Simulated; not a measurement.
# C3H6AlNO at 8 levels of theory: results, times and hardware

C3H6AlNO has 12 atoms, and is taken here as neutral and with spin multiplicity 1. A run at the CCSD(T)/def2-TZVPP level (281 basis functions) finished in 3.7 min, on 4 threads of an Arm Neoverse V2. Every run below took under five minutes.

Neighbour distances include: Al–N 2.39 Å, Al–C 1.95 to 1.97 Å, C–O 1.33 to 1.43 Å, C–N 1.28 to 1.48 Å. Single points, run with an electronic-structure code. Hardware for each run: 4 threads of an Arm Neoverse V2.

| Method | Basis | Energy (hartree) | Correlation energy (hartree) | HOMO–LUMO gap (eV) | Dipole (D) | Wall time | Notes |
| --- | --- | --- | --- | --- | --- | --- | --- |
| PBE-D4 | def2-TZVPP (281 functions) | −489.95481 | – | 2.66 | 0.41 | 3.2 s | also forces |
| r²SCAN-D4 | def2-TZVPP (281 functions) | −490.21540 | – | 3.07 | 0.54 | 6.0 s | also forces |
| PBE0-D4 | def2-TZVPP (281 functions) | −489.98553 | – | 4.66 | – | 3.6 s |  |
| ωB97M-V | def2-TZVPP (281 functions) | −490.26906 | – | 8.52 | 0.89 | 13 s | also forces |
| ωB97X-V | def2-TZVPP (281 functions) | −490.26218 | – | 8.87 | – | 9.0 s |  |
| B2PLYP | def2-TZVPP (281 functions) | −490.06464 | – | – | – | 5.5 s | 10 frozen orbitals |
| MP2 | def2-QZVPP (535 functions) | −489.45572 | −1.07269 | – | – | 28 s | 10 frozen orbitals |
| CCSD(T) | def2-TZVPP (281 functions) | −489.44761 | −1.08287 | – | – | 3.7 min | 10 frozen orbitals |

At the same numerical settings on the same kind of machine, r²SCAN-D4/def2-TZVPP took about 1.9 times as long as PBE-D4/def2-TZVPP, and ωB97M-V/def2-TZVPP about 4.0 times. No ratio to PBE-D4/def2-TZVPP is drawn for the other higher levels, since the runs differ in settings.

The CCSD(T)/def2-TZVPP run was launched with `dft run in.yaml --threads 4 --pin off --events-out ev --progress --plain --max-ram 10444MiB`.

Each time is the wall time of a single run on a shared host, where other jobs can slow it. The program was a development build of December 2026, and later builds may differ in speed. Unless noted, its times include a search for a lower state from other starts. The results hold for the settings shown, and need not be converged.
